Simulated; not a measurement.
# The cost of calculations on SnSi2H5

SnSi2H5 (SMILES [SiH]=[SnH][SiH3]) has 8 atoms, and is taken here as neutral and with spin multiplicity 2. A run at the r²SCAN-D4/def2-SVP level (87 basis functions) took 4.5 s, on 2 threads of an Arm Neoverse V2.

Neighbour distances: Sn–Si 2.53 to 2.60 Å, Sn–H 1.81 Å, Si–H 1.46 to 1.49 Å. Single points, run with an electronic-structure code. Settings: unrestricted. Each one ran with 2 threads of an Arm Neoverse V2.

| Method | Basis | Energy (hartree) | Wall time | Notes |
| --- | --- | --- | --- | --- |
| r²SCAN-D4 | def2-SVP (87 functions) | −796.03033 | 4.5 s | no search from other starts; core potential |
| HF | STO-3G (50 functions) | −6537.30342 | 3.3 s |  |

No cost ratio is given, since the runs differ in settings. ⟨S²⟩ of the unrestricted determinant reaches 1.09, against 0.75 for a pure spin state.

The r²SCAN-D4/def2-SVP run was launched with `dft run input.yaml --threads 2 --pin off --max-ram 4350MiB --events-out events.jsonl --progress --plain --runs-dir runs`.

Times are wall-clock times, each measured once on a host shared with other jobs, which makes it rough. The program was a development build of December 2026, and later builds may differ in speed. Unless noted, its times include a search for a lower state from other starts. Results belong to these settings; their convergence is not shown here.
